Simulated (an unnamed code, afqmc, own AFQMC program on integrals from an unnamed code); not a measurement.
# How long does CCSD(T) take for CH5AlN?

CH5AlN has 8 atoms, and is taken here as neutral and with spin multiplicity 2. A run at the CCSD(T)/def2-QZVPP level (334 basis functions) finished in 26 s in the unnamed code, on one NVIDIA H100 GPU and 1 thread of an AMD EPYC 7R13 (Zen 3).

Neighbour distances include: Al–N 1.79 Å, C–N 1.45 Å, Al–H 1.61 Å, N–H 1.02 Å. Single points, computed with the unnamed code. Settings: unrestricted.

| Method | Basis | Energy (hartree) | Correlation energy (hartree) | Wall time | Hardware | Notes |
| --- | --- | --- | --- | --- | --- | --- |
| PBE | def2-TZVP (129 functions) | −338.04776 | – | 3.8 s | 1 thread, AMD EPYC 7R13 (Zen 3) |  |
| r²SCAN | def2-TZVP (129 functions) | −338.22723 | – | 8.0 s | 1 thread, AMD EPYC 7R13 (Zen 3) |  |
| B3LYP | def2-TZVP (129 functions) | −338.34089 | – | 4.8 s | 1 thread, AMD EPYC 7R13 (Zen 3) |  |
| PBE0 | def2-TZVP (129 functions) | −338.08126 | – | 4.5 s | 1 thread, AMD EPYC 7R13 (Zen 3) |  |
| ωB97M-V | def2-TZVP (129 functions) | −338.23789 | – | 15 s | 1 thread, AMD EPYC 7R13 (Zen 3) |  |
| B2PLYP | def2-TZVP (129 functions) | −338.10591 | – | 9.5 s | 1 thread, AMD EPYC 7R13 (Zen 3) | 7 frozen orbitals |
| CCSD(T) | def2-TZVPP (174 functions) | −337.67837 | −0.50138 | 3.9 s | 1 × NVIDIA H100 + 1 thread, AMD EPYC 7R13 (Zen 3) | 7 frozen orbitals |
| CCSD(T) | def2-QZVPP (334 functions) | −337.71755 | −0.52852 | 26 s | 1 × NVIDIA H100 + 1 thread, AMD EPYC 7R13 (Zen 3) | 7 frozen orbitals |

No ratio to PBE/def2-TZVP is drawn for the higher levels, because of different hardware or settings or searches for a lower state.

The geometry is the same as above. Single point, run with afqmc (an in-house AFQMC program). Settings: def2-TZVP (129 functions); unrestricted; 17 correlated electrons; integrals made beforehand; AFQMC/CISD (phaseless, with the CISD trial state; statistical error 0.25 millihartree) on one NVIDIA H100 GPU and 2 threads of an AMD EPYC 7R13 (Zen 3). Result: energy −337.66374 hartree.

Neighbour distances at the start include: Al–N 1.89 Å, C–N 1.44 Å, Al–H 1.65 Å, N–H 1.03 Å. Geometry optimisation, run with the unnamed code. Settings: def2-SVP (71 functions); unrestricted. PBE0 took 22 s on one NVIDIA H100 GPU and 1 thread of an AMD EPYC 7R13 (Zen 3). Result: energy −337.88896 hartree, dipole 1.35 D.

The CCSD(T)/def2-QZVPP run was launched with `dft run in.yaml --threads 1 --pin off --events-out ev --progress --plain --max-ram 16896MiB --backend cuda --devices 0, --max-vram 18GiB`.

Each time is the wall time of a single run on a shared host, where other jobs can slow it. Other jobs may have used the GPU too. The unnamed code was a development build of December 2026, and later builds may differ in speed. Unless noted, its times include a search for a lower state from other starts. Results belong to these settings; their convergence is not shown here.
